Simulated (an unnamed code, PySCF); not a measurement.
# C2H8SSeSi at 8 levels of theory: results, times and hardware

C2H8SSeSi (SMILES CS[SiH2][Se]C) has 13 atoms, and is taken here as neutral and with spin multiplicity 1.

Neighbour distances include: Si–Se 2.28 Å, C–Se 1.96 Å, Si–S 2.13 Å, C–S 1.82 Å. NMR calculations, computed with PySCF 2.14.0 (with in-house routines). Settings: pcSseg-1 (163 functions); density fitting. Hardware for each run: 1 thread of an Arm Neoverse V1.

| Method | Mean C shielding (ppm) | Mean H shielding (ppm) | HOMO–LUMO gap (eV) | Wall time |
| --- | --- | --- | --- | --- |
| KT2 | 170.0 | 28.31 | 4.46 | 28 s |
| PBE | 166.4 | 28.33 | 4.52 | 26 s |
| B3LYP | 165.9 | 28.60 | 6.09 | 22 s |
| LC-ωPBE | 178.8 | 28.70 | 11.37 | 43 s |
| PBE0 | 171.9 | 28.47 | 6.54 | 24 s |

On like hardware and at like settings, PBE0 took about as long as PBE.

Another geometry was used too. Neighbour distances include: Si–Se 2.28 Å, C–Se 1.98 Å, Si–S 2.16 Å, C–S 1.84 Å. Single points, run with the unnamed code. Hardware for each run: 4 threads of an Arm Neoverse V1.

| Method | Basis | Energy (hartree) | Correlation energy (hartree) | Notes |
| --- | --- | --- | --- | --- |
| MP2 | def2-TZVPP (306 functions) | −3167.73477 | −0.93135 | 21 frozen orbitals |
| CCSD(T) | def2-SVP (136 functions) | −3167.01583 | −0.84305 | 21 frozen orbitals |

Another geometry was used too. Neighbour distances include: Si–Se 2.26 Å, C–Se 1.96 Å, Si–S 2.14 Å, C–S 1.81 Å. Single point, computed with the unnamed code. Settings: def2-SVP (136 functions); no search from other starts; r²SCAN-D4. Result: energy −3169.62900 hartree.

The CCSD(T)/def2-SVP run was launched with `dft run input.yaml --threads 4 --pin off --max-ram 7830MiB --events-out events.jsonl --progress --plain --runs-dir runs`.

Each time is the wall time of a single run on a shared host, where other jobs can slow it. The unnamed code was a development build of December 2026. The results hold for the settings shown, and need not be converged.
